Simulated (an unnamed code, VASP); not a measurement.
# Timings for BaSc: PBE and r²SCAN

The system is a crystal of composition BaSc. A relaxation of cell and atoms at the r²SCAN level (2 atoms, 10×10×10 k mesh) took 15 min in VASP, with 1 MPI rank on an AMD EPYC 7R43 (Zen 3).

Starting cell: 2 atoms, space group Pm-3m, edges of 4.268 Å, angles of 90°, 38.87 Å³ per atom. Relaxation of cell and atoms, computed with the unnamed code. Settings: plane waves to 420 eV with PAW; a 14×14×14 k mesh; no spin polarisation; PBE. Result: relaxed volume 38.32 Å³/atom, no gap.

Starting cell: 2 atoms, space group Pm-3m, edges of 4.038 Å, angles of 90°, 32.92 Å³ per atom. Relaxation of cell and atoms, run with VASP 6.6.1. Settings: plane waves to 550 eV with PAW (Ba_sv, Sc_sv); a 10×10×10 k mesh; no spin polarisation. r²SCAN took 15 min with 1 MPI rank on an AMD EPYC 7R43 (Zen 3). Result: relaxed volume 39.20 Å³/atom, no gap.

The time of r²SCAN includes a first relaxation with PBE, which took 4.3 min.

Each step of the r²SCAN run was launched with `mpirun -np 1 vasp_std > vasp.out`.

Times are wall-clock times, each measured once on a host shared with other jobs, which makes it rough. The unnamed code was a development build of December 2026. The results hold for the settings shown, and need not be converged.
